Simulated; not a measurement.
# InGaH3O2 at 2 levels of theory: results, times and hardware

InGaH3O2 (SMILES [H].[OH][Ga]<-[OH][In]) has 7 atoms, and is taken here as neutral and with spin multiplicity 2. A run at the r²SCAN-D4/def2-SVP level (101 basis functions) needed 4.5 s, on 2 threads of an Arm Neoverse V2. Every run below took under a minute.

Neighbour distances: In–O 2.26 Å, Ga–O 1.81 to 2.02 Å, O–H 0.95 to 0.96 Å. No bond of normal length joins InGaH2O2 and H, which come within 2.24 Å. Single points, run with an electronic-structure code. Settings: unrestricted. Each one ran with 2 threads of an Arm Neoverse V2.

| Method | Basis | Energy (hartree) | Wall time | Notes |
| --- | --- | --- | --- | --- |
| r²SCAN-D4 | def2-SVP (101 functions) | −2266.88729 | 4.5 s | no search from other starts; core potential |
| HF | STO-3G (58 functions) | −7733.16122 | 23 s |  |

No ratio is drawn from the two times, since the runs differ in settings. ⟨S²⟩ of the unrestricted determinant reaches 1.62, against 0.75 for a pure spin state.

The r²SCAN-D4/def2-SVP run was launched with `dft run input.yaml --threads 2 --pin off --max-ram 4350MiB --events-out events.jsonl --progress --plain --runs-dir runs`.

Times are wall-clock times, each measured once on a shared host, where other jobs can slow it. The program was a development build of December 2026, and later builds may differ in speed. Unless noted, its times include a search for a lower state from other starts. Results belong to these settings; their convergence is not shown here.
